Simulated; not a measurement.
# How long does CCSD(T) take for CH2AlPTe?

CH2AlPTe (SMILES [CH2]1[Al]=[Te]=P1) has 6 atoms, and is taken here as neutral and with spin multiplicity 3, which need not be its ground state. A run at the CCSD(T)/def2-SVP level (86 basis functions) needed 45 s, on 1 thread of an Intel Xeon at 2.5 GHz (Skylake/Cascade Lake). Every run below took under a minute.

Neighbour distances include: P–Te 2.51 Å, Al–Te 2.58 Å, C–P 1.86 Å, Al–C 1.99 Å. Single points, computed with an electronic-structure code. Settings: unrestricted; core potential. Each run used 1 thread of an Intel Xeon at 2.5 GHz (Skylake/Cascade Lake).
- MP2 (def2-TZVPP, 193 functions; 15 frozen orbitals): 42 s; energy −889.53807 hartree, correlation energy −0.80697 hartree
- CCSD(T) (def2-SVP, 86 functions; 15 frozen orbitals): 45 s; energy −888.92051 hartree, correlation energy −0.44782 hartree

No ratio is drawn from the two times, since the runs differ in settings.

The CCSD(T)/def2-SVP run was launched with `dft run input.yaml --threads 1 --pin off --max-ram 2610MiB --events-out events.jsonl --progress --plain --runs-dir runs`.

Each time is the wall time of a single run on a shared host, where other jobs can slow it. The times of the program are those of a development build of December 2026. Unless noted, its times include a search for a lower state from other starts. The results hold for the settings shown, and need not be converged.
